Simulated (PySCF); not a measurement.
# The cost of calculations on C3H4F6N

C3H4F6N (SMILES [NH3+]C(C(F)(F)F)C(F)(F)F) has 14 atoms, and is taken here with a charge of +1 and with spin multiplicity 1. An NMR calculation at the PBE0/pcSseg-1 level (190 basis functions) finished in 86 s in PySCF, on 1 thread of an Intel Xeon at 2.5 GHz. Every run below took under five minutes.

Neighbour distances include: C–F 1.31 to 1.34 Å, C–N 1.49 Å, C–C 1.56 Å, N–H 1.04 Å. NMR calculations with field gradients, computed with PySCF 2.14.0 (with in-house routines). Settings: pcSseg-1 (190 functions); density fitting. Each one ran with 1 thread of an Intel Xeon at 2.5 GHz.
- PBE0: 86 s; mean C shielding 81.0 ppm, mean H shielding 25.99 ppm, HOMO–LUMO gap 10.73 eV
- WP04: 1.7 min; mean C shielding 64.5 ppm, mean H shielding 25.94 ppm, HOMO–LUMO gap 10.21 eV

No cost ratio is given, since the runs differ in settings.

Each time is the wall time of a single run on a host shared with other jobs, which makes it rough. The results hold for the settings shown, and need not be converged.
